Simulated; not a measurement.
# Zn16Si16P32O at 2 levels of theory: results, times and hardware

The system is a supercell of composition Zn16Si16P32O with a charge of −1 per cell. A run at the HSE06 level (65 atoms, 1×1×1 shifted k mesh) finished in 35 s, on one NVIDIA GB200 GPU and 8 threads of an Arm Neoverse V2. Every run below took under a minute.

Cell: 65 atoms, edges of 10.705, 10.705 and 10.445 Å, angles of 90°, 18.41 Å³ per atom. Single points with forces, populations and analysis of states, computed with an electronic-structure code. Settings: a 1×1×1 shifted k mesh; spin-polarised; symmetry off. Each one ran with one NVIDIA GB200 GPU and 8 threads of an Arm Neoverse V2.
- r²SCAN (plane waves to 500 eV with PAW): 6.6 s; gap 0.13 eV, largest force 0.311 eV/Å, net moment 1.00 μB
- HSE06 (plane waves to 420 eV with PAW): 35 s; gap 0.31 eV, largest force 0.580 eV/Å, net moment 1.00 μB

No ratio is drawn from the two times, since the runs differ in settings. At one k point in this cell, the results of HSE06 may be off.

The HSE06 run was launched with `dft run in.yaml --threads 8 --pin off --max-ram 118750MiB --runs-dir r --events-out ev --progress --plain --backend cuda --devices 0, --max-vram 170GiB`.

Times are wall-clock times, each measured once on a shared host, where other jobs can slow it. Other jobs may have used the GPU too. The times of the program are those of a development build of December 2026. With spin, its times can include a search for a lower state. Gaps lie between the cell's highest filled and lowest empty level on the k mesh. The results hold for the settings shown, and need not be converged.
